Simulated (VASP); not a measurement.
# Timings for Cs2RuF6: LDA, r²SCAN and more

The system is a crystal of composition Cs2RuF6. A run at the r²SCAN level (9 atoms, 4×4×4 k mesh) finished in 13 min in VASP, with 1 MPI rank on an AMD EPYC (Zen 5).

Starting cell: 9 atoms, space group Fm-3m, edges of 6.297 Å, angles of 60°, 19.62 Å³ per atom. Relaxations of cell and atoms, run with VASP 6.6.1. Further output: populations. Settings: plane waves to 600 eV with PAW (Cs_sv, F, Ru_pv); a 5×5×5 k mesh; spin-polarised.

| Method | Relaxed volume (Å³/atom) | Gap (eV) | Net moment (μB) | Wall time | Hardware |
| --- | --- | --- | --- | --- | --- |
| LDA | 17.97 | none | 2.00 | 20 min | 1 MPI rank, Intel Xeon |
| PBEsol | 19.87 | none | 2.00 | 23 min | 1 MPI rank, Intel Xeon (Emerald Rapids) |

No cost ratio is given, since the runs differ in hardware and settings.

Another cell: 9 atoms, space group Fm-3m, edges of 6.386 Å, angles of 60°, 20.46 Å³ per atom. Single point with forces, stress and populations, run with VASP 6.6.1. Settings: plane waves to 660 eV with PAW (Cs_sv, F, Ru_pv); a 4×4×4 k mesh; spin-polarised. r²SCAN took 13 min with 1 MPI rank on an AMD EPYC (Zen 5). Result: no gap, pressure 0.2 GPa, largest force 0.135 eV/Å, net moment 2.00 μB.

The time of r²SCAN includes a first step with PBE, which took 3.9 min.

Each step of the r²SCAN run was launched with `mpirun -np 1 vasp_std > vasp.out`.

Each time is the wall time of a single run on a host shared with other jobs, which makes it rough. Results belong to these settings; their convergence is not shown here.
